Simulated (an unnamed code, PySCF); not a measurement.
# How long does B3LYP take for C5H11?

C5H11 (SMILES CC[C](C)C) has 16 atoms, and is taken here as neutral and with spin multiplicity 4, which need not be its ground state.

Neighbour distances: C–C 1.48 to 1.54 Å, C–H 1.09 to 1.10 Å. Single points, run with PySCF 2.14.0. Settings: 6-31G* (92 functions); unrestricted. Hardware for each run: 1 thread of an Arm Neoverse V2.
- M06-L: 7.0 min; energy −196.70249 hartree, dipole 0.36 D
- TPSS: 6.8 min; energy −196.78097 hartree, dipole 0.29 D
- B3LYP: 2.7 min; energy −196.73913 hartree, dipole 0.17 D
- BHLYP: 2.3 min; energy −196.57697 hartree, dipole 0.12 D
- PBE0: 2.4 min; energy −196.48076 hartree, dipole 0.40 D

With matching settings and hardware, PBE0 took about 0.35 times as long as TPSS. A ratio under one can come from fewer iterations or a quieter host.

Another geometry was used too. Neighbour distances: C–C 1.49 to 1.53 Å, C–H 1.09 to 1.10 Å. Single point, run with the unnamed code. Settings: def2-TZVPD (284 functions); unrestricted; B3LYP-D3(BJ)-ATM. Result: energy −196.90696 hartree.

The B3LYP-D3(BJ)-ATM/def2-TZVPD run was launched with `dft run in.yaml --threads 2 --pin off --events-out ev --progress --plain --max-ram 32768MiB --backend cuda --devices 0, --max-vram 18GiB`.

Times are wall-clock times, each measured once on a shared host, where other jobs can slow it. The results hold for the settings shown, and need not be converged.
